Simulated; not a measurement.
C4H5ClO at 2 levels of theory: results, times and hardware

C4H5ClO (SMILES CC1=C(Cl)OC1) has 11 atoms, and is taken here as neutral and with spin multiplicity 1. A run at the r²SCAN-D4/def2-SVP level (113 basis functions) finished in 1.8 s, on 2 threads of an Arm Neoverse V2. Every run below took under ten seconds.

Neighbour distances: C–Cl 1.69 Å, C–O 1.38 to 1.45 Å, C–C 1.34 to 1.51 Å, C–H 1.09 Å. Single points, run with an electronic-structure code. Each run used 2 threads of an Arm Neoverse V2.

Method     Basis                     Energy (hartree)  Wall time  Notes
r²SCAN-D4  def2-SVP (113 functions)  −690.31204        1.8 s      no search from other starts
HF         STO-3G (39 functions)     −680.88545        0.16 s

No ratio is drawn from the two times, since the runs differ in settings.

The r²SCAN-D4/def2-SVP run was launched with:
    dft run input.yaml --threads 2 --pin off --max-ram 4350MiB --events-out events.jsonl --progress --plain --runs-dir runs

Times are wall-clock times, each measured once on a host shared with other jobs, which makes it rough. The program was a development build of December 2026, and later builds may differ in speed. Unless noted, its times include a search for a lower state from other starts. Results belong to these settings; their convergence is not shown here.
